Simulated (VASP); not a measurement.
# How long does r²SCAN take for AuBi2Br?

The system is a crystal of composition AuBi2Br. A run at the r²SCAN level (8 atoms, 7×7×4 k mesh) finished in 16 min in VASP, with 1 MPI rank on an Intel Xeon.

Cell: 8 atoms, space group P4/nmm, edges of 4.665, 4.665 and 10.026 Å, angles of 90°, 27.27 Å³ per atom. Single point with forces and stress, computed with VASP 6.6.1. Settings: plane waves to 550 eV with PAW (Au, Bi_d, Br); a 7×7×4 k mesh; no spin polarisation. r²SCAN took 16 min with 1 MPI rank on an Intel Xeon. Result: no gap, pressure 0.7 GPa, largest force 0.658 eV/Å.

The forces show that the atoms are well away from equilibrium. The time of r²SCAN includes a first step with PBE, which took 5.6 min.

Another cell: 8 atoms, space group P4/nmm, edges of 4.547, 4.547 and 9.741 Å, angles of 90°, 25.17 Å³ per atom. Single point with forces and stress, computed with VASP 6.6.1. Settings: plane waves to 500 eV with PAW (Au, Bi_d, Br); an 8×8×4 k mesh; no spin polarisation. revPBE took 6.2 min with 1 MPI rank on an Intel Xeon. Result: no gap, pressure 8.9 GPa, largest force 0.631 eV/Å.

The forces show that the atoms are well away from equilibrium.

Each step of the r²SCAN run was launched with `mpirun -np 1 vasp_std > vasp.out`.

Each time is the wall time of a single run on a shared host, where other jobs can slow it. Results belong to these settings; their convergence is not shown here.
